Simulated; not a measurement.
# C2HFO at 8 levels of theory: results, times and hardware

C2HFO has 5 atoms, and is taken here with a charge of +1 and with spin multiplicity 2. A run at the CCSD(T)/def2-TZVPP level (138 basis functions) finished in 48 s, on 2 threads of an Arm Neoverse V2.

Neighbour distances: C–F 1.35 Å, C–O 1.16 Å, C–C 1.32 Å, C–H 1.08 Å. Single points, computed with an electronic-structure code. Settings: unrestricted. Each one ran with 2 threads of an Arm Neoverse V2.

| Method | Basis | Energy (hartree) | Correlation energy (hartree) | Wall time | Notes |
| --- | --- | --- | --- | --- | --- |
| PBE-D4 | def2-TZVPP (138 functions) | −251.30875 | – | 1.4 s |  |
| r²SCAN-D4 | def2-TZVPP (138 functions) | −251.44568 | – | 2.9 s |  |
| B3LYP-D4 | def2-TZVPP (138 functions) | −251.56554 | – | 1.7 s |  |
| PBE0-D4 | def2-TZVPP (138 functions) | −251.29589 | – | 1.8 s |  |
| ωB97M-V | def2-TZVPP (138 functions) | −251.49254 | – | 6.0 s |  |
| B2PLYP | def2-TZVPP (138 functions) | −251.40006 | – | 2.9 s | 4 frozen orbitals |
| MP2 | def2-QZVPP (258 functions) | −251.13699 | −0.79451 | 7.0 s | 4 frozen orbitals |
| CCSD(T) | def2-TZVPP (138 functions) | −251.11483 | −0.78299 | 48 s | 4 frozen orbitals |

No ratio to PBE-D4/def2-TZVPP is drawn for the higher levels, because of different settings or searches for a lower state.

The CCSD(T)/def2-TZVPP run was launched with `dft run in.yaml --threads 2 --pin off --events-out ev --progress --plain --max-ram 4352MiB`.

Each time is the wall time of a single run on a shared host, where other jobs can slow it. The program was a development build of December 2026, and later builds may differ in speed. Unless noted, its times include a search for a lower state from other starts. Results belong to these settings; their convergence is not shown here.
